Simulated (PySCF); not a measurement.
# C6H14Ge at 2 levels of theory: results, times and hardware

C6H14Ge (SMILES CC1CC[CH2][GeH2][CH2]1) has 21 atoms, and is taken here as neutral and with spin multiplicity 1. An NMR calculation at the PBE0/pcSseg-1 level (213 basis functions) took 56 s in PySCF, on 1 thread of an AMD EPYC 7R43 (Zen 3). Every run below took under five minutes.

Neighbour distances: Ge–C 1.96 Å, C–C 1.53 Å, Ge–H 1.54 to 1.55 Å, C–H 1.10 to 1.11 Å. NMR calculations, run with PySCF 2.14.0 (with in-house routines). Settings: pcSseg-1 (213 functions); density fitting. Hardware for each run: 1 thread of an AMD EPYC 7R43 (Zen 3).

| Method | Mean C shielding (ppm) | Mean H shielding (ppm) | HOMO–LUMO gap (eV) | Wall time | Notes |
| --- | --- | --- | --- | --- | --- |
| PBE | 150.8 | 29.63 | 6.85 | 92 s |  |
| PBE0 | 158.0 | 29.78 | 8.89 | 56 s | continuum solvent, methanol |

No cost ratio is given, since the runs differ in settings.

Each time is the wall time of a single run on a host shared with other jobs, which makes it rough. The results hold for the settings shown, and need not be converged.
